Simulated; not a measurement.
# C2H10N2OSi: results and run times by method

C2H10N2OSi (SMILES CN[SiH](O)NC) has 16 atoms, and is taken here as neutral and with spin multiplicity 1. A run at the CCSD(T)/def2-SVP level (138 basis functions) finished in 24 s, on 4 threads of an Arm Neoverse V1. Every run below took under a minute.

Neighbour distances include: Si–O 1.68 Å, Si–N 1.73 Å, C–N 1.45 Å, Si–H 1.49 Å. Single points, run with an electronic-structure code. Hardware for each run: 4 threads of an Arm Neoverse V1.

| Method | Basis | Energy (hartree) | Correlation energy (hartree) | Wall time | Notes |
| --- | --- | --- | --- | --- | --- |
| MP2 | def2-TZVPP (337 functions) | −555.62103 | −1.14206 | 14 s | 10 frozen orbitals |
| CCSD(T) | def2-SVP (138 functions) | −555.05288 | −0.99942 | 24 s | 10 frozen orbitals |

No cost ratio is given, since the runs differ in settings.

Another geometry was used too. Neighbour distances include: Si–O 1.63 Å, Si–N 1.72 Å, C–N 1.44 Å, Si–H 1.47 Å. Single point, computed with an electronic-structure code. Settings: def2-SVP (138 functions); no search from other starts. r²SCAN-D4 took 2.1 s on 4 threads of an Arm Neoverse V1. Result: energy −556.06139 hartree.

The CCSD(T)/def2-SVP run was launched with `dft run input.yaml --threads 4 --pin off --max-ram 7830MiB --events-out events.jsonl --progress --plain --runs-dir runs`.

Times are wall-clock times, each measured once on a shared host, where other jobs can slow it. The program was a development build of December 2026, and later builds may differ in speed. Unless noted, its times include a search for a lower state from other starts. The results hold for the settings shown, and need not be converged.
